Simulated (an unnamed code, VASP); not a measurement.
# K3OCl: results and run times by method

The system is a crystal of composition K3OCl. A run at the r²SCAN level (20 atoms, 3×3×3 k mesh) needed 31 min in VASP, with 1 MPI rank on an AMD EPYC 7R13 (Zen 3).

Starting cell: 20 atoms, space group Pnma, edges of 7.312, 10.230 and 7.162 Å, angles of 90°, 26.79 Å³ per atom. Relaxation of cell and atoms, computed with the unnamed code. Settings: plane waves to 420 eV with PAW; a 4×4×4 k mesh; no spin polarisation; PBE. Result: relaxed volume 27.95 Å³/atom, gap 1.11 eV.

Cell: 20 atoms, space group Pnma, edges of 7.312, 10.230 and 7.162 Å, angles of 90°, 26.79 Å³ per atom. Single point with forces, stress and field gradients, computed with VASP 6.6.1. Settings: plane waves to 580 eV with PAW (Cl, K_sv, O); a 3×3×3 k mesh; no spin polarisation. r²SCAN took 31 min with 1 MPI rank on an AMD EPYC 7R13 (Zen 3). Result: gap 1.54 eV, pressure 0.0 GPa, largest force 0.029 eV/Å.

The time of r²SCAN includes a first step with PBE, which took 8.1 min.

Each step of the r²SCAN run was launched with `mpirun -np 1 vasp_std > vasp.out`.

Times are wall-clock times, each measured once on a host shared with other jobs, which makes it rough. The unnamed code was a development build of December 2026. Gaps are read on the k mesh, which can miss the band edges. The results hold for the settings shown, and need not be converged.
